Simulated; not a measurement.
C5H9AlO2: results and run times by method

C5H9AlO2 (SMILES [CH3][Al-]1([CH3])[O]C=CC=[O+]1) has 17 atoms, and is taken here as neutral and with spin multiplicity 1. A run at the CCSD(T)/def2-TZVPP level (385 basis functions) took 16 s, on one NVIDIA H100 GPU and 4 threads of an AMD EPYC 7R13 (Zen 3). Every run below took under a minute.

Neighbour distances include: Al–O 1.86 Å, Al–C 1.95 Å, C–O 1.26 Å, C–C 1.39 Å. Single points, computed with an electronic-structure code. Each run used one NVIDIA H100 GPU and 4 threads of an AMD EPYC 7R13 (Zen 3).

Method     Basis                       Energy (hartree)  Correlation energy (hartree)  HOMO–LUMO gap (eV)  Dipole (D)  Wall time  Notes
BLYP-D4    def2-TZVPP (385 functions)  −588.99021        –                             2.48                –           2.7 s
revPBE-D4  def2-TZVPP (385 functions)  −588.95263        –                             2.54                –           2.3 s
B97M-V     def2-TZVPP (385 functions)  −588.98166        –                             3.01                –           11 s
r²SCAN-D4  def2-TZVPP (385 functions)  −588.86252        –                             2.85                3.65        3.3 s      also forces
HSE06-D4   def2-TZVPP (385 functions)  −588.54242        –                             3.82                –           8.5 s
PBE0-D4    def2-TZVPP (385 functions)  −588.56765        –                             4.60                –           2.8 s
ωB97X-V    def2-TZVPP (385 functions)  −588.92392        –                             9.10                –           8.5 s
PBE-QIDH   def2-TZVPP (385 functions)  −588.41490        –                             –                   –           11 s       12 frozen orbitals
MP2        def2-QZVPP (739 functions)  −587.95282        −1.45790                      –                   –           12 s       12 frozen orbitals
RPA@PBE    def2-TZVPP (385 functions)  −588.58528        −2.20522                      –                   –           7.5 s      12 frozen orbitals
CCSD(T)    def2-TZVPP (385 functions)  −587.94302        −1.47119                      –                   –           16 s       12 frozen orbitals

No ratio to BLYP-D4/def2-TZVPP is drawn for the higher levels, because of different settings or a GPU on a shared host.

The CCSD(T)/def2-TZVPP run was launched with:
    dft run in.yaml --threads 4 --pin off --events-out ev --progress --plain --max-ram 66560MiB --backend cuda --devices 0, --max-vram 37GiB

Each time is the wall time of a single run on a shared host, where other jobs can slow it. Other jobs may have used the GPU too. The times of the program are those of a development build of December 2026. Unless noted, its times include a search for a lower state from other starts. Results belong to these settings; their convergence is not shown here.
